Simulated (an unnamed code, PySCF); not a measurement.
# Timings for C5H8Cl2Si: r²SCAN, CCSD(T) and more

C5H8Cl2Si (SMILES CC1[SiH2]C(Cl)C=C1Cl) has 16 atoms, and is taken here as neutral and with spin multiplicity 1. A run at the CCSD(T)/def2-SVP level (164 basis functions) took 62 s in the unnamed code, on 4 threads of an Arm Neoverse V1.

Neighbour distances include: C–Cl 1.74 to 1.85 Å, Si–C 1.91 Å, C–C 1.35 to 1.54 Å, Si–H 1.49 Å. Single points, run with the unnamed code. Each one ran with 4 threads of an Arm Neoverse V1.
- MP2 (def2-TZVPP, 393 functions; 20 frozen orbitals): 21 s; energy −1403.34445 hartree, correlation energy −1.32924 hartree
- CCSD(T) (def2-SVP, 164 functions; 20 frozen orbitals): 62 s; energy −1402.55170 hartree, correlation energy −1.16761 hartree

No cost ratio is given, since the runs differ in settings.

Another geometry was used too. Neighbour distances include: C–Cl 1.73 to 1.81 Å, Si–C 1.92 Å, C–C 1.33 to 1.53 Å, Si–H 1.46 Å. NMR calculation with field gradients, run with PySCF 2.14.0 (with in-house routines). Settings: pcSseg-1 (197 functions); density fitting; PBE0. Result: mean C shielding 108.3 ppm, mean H shielding 28.54 ppm, HOMO–LUMO gap 6.75 eV.

Neighbour distances include: C–Cl 1.73 to 1.81 Å, Si–C 1.92 Å, C–C 1.33 to 1.53 Å, Si–H 1.46 Å. Single point, run with the unnamed code. Settings: def2-SVP (164 functions); no search from other starts. r²SCAN-D4 took 3.6 s on 4 threads of an Arm Neoverse V1. Result: energy −1404.50303 hartree.

The CCSD(T)/def2-SVP run was launched with `dft run input.yaml --threads 4 --pin off --max-ram 7830MiB --events-out events.jsonl --progress --plain --runs-dir runs`.

Each time is the wall time of a single run on a shared host, where other jobs can slow it. The times of the unnamed code are those of a development build of December 2026. Unless noted, its times include a search for a lower state from other starts. Results belong to these settings; their convergence is not shown here.
